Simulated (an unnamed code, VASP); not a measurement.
# K3ScI6 at 2 levels of theory: results, times and hardware

The system is a crystal of composition K3ScI6. A relaxation of cell and atoms at the r²SCAN+rVV10 level (10 atoms, 4×4×4 k mesh) needed 5.2 min in the unnamed code, on 4 threads of an Intel Xeon at 2.5 GHz (Skylake/Cascade Lake).

Starting cell: 10 atoms, space group I4/mmm, edges of 8.982 Å, angles of 117.2°, 117.2° and 94.9°, 53.17 Å³ per atom. Relaxation of cell and atoms, run with the unnamed code. Settings: plane waves to 500 eV with PAW; a 4×4×4 k mesh; no spin polarisation. r²SCAN+rVV10 took 5.2 min on 4 threads of an Intel Xeon at 2.5 GHz (Skylake/Cascade Lake). Result: relaxed volume 53.79 Å³/atom, gap 2.73 eV.

The cell is the same as at the start above. Single point with forces and stress, run with VASP 6.6.1. Settings: plane waves to 500 eV with PAW (I, K_sv, Sc_sv); a 4×4×4 k mesh; no spin polarisation. PBEsol result: gap 2.35 eV, pressure 0.0 GPa, largest force 0.010 eV/Å.

The r²SCAN+rVV10 run was launched with `dft run input.yaml --threads 4 --pin off --max-ram 4608MiB --backend cpu --events-out ev --progress --plain --runs-dir out`.

Each time is the wall time of a single run on a host shared with other jobs, which makes it rough. The times of the unnamed code are those of a development build of December 2026. Gaps are read on the k mesh, which can miss the band edges. Results belong to these settings; their convergence is not shown here.
